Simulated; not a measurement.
# K4H4 at 3 levels of theory: results, times and hardware

K4H4 has 8 atoms, and is taken here as neutral and with spin multiplicity 1. A run at the PBE0-D4/def2-TZVP level (156 basis functions) needed 8.5 s, on 4 threads of an Intel Xeon at 2.5 GHz, building on an earlier run. Every run below took under a minute.

Neighbour distances: K–K 3.62 to 3.82 Å, K–H 2.57 to 2.67 Å. No bond of normal length joins K3H2, K, H and H, which come within 0.78 Å. Single points, computed with an electronic-structure code. Settings: def2-TZVP (156 functions); no search from other starts; started from an earlier run. Hardware for each run: 4 threads of an Intel Xeon at 2.5 GHz.
- PBE-D4: 5.5 s; energy −2401.15598 hartree, HOMO–LUMO gap 0.25 eV
- r²SCAN-D4: 11 s; energy −2401.87587 hartree, HOMO–LUMO gap 0.58 eV
- PBE0-D4: 8.5 s; energy −2401.34836 hartree, HOMO–LUMO gap 0.91 eV

No ratio to PBE-D4 is drawn for r²SCAN-D4 or PBE0-D4, because of a start from an earlier run.

The PBE0-D4 run was launched with `dft run in.yaml --threads 4 --pin off --events-out ev --progress --plain --max-ram 3916MiB`.

Times are wall-clock times, each measured once on a shared host, where other jobs can slow it. The program was a development build of December 2026, and later builds may differ in speed. The results hold for the settings shown, and need not be converged.
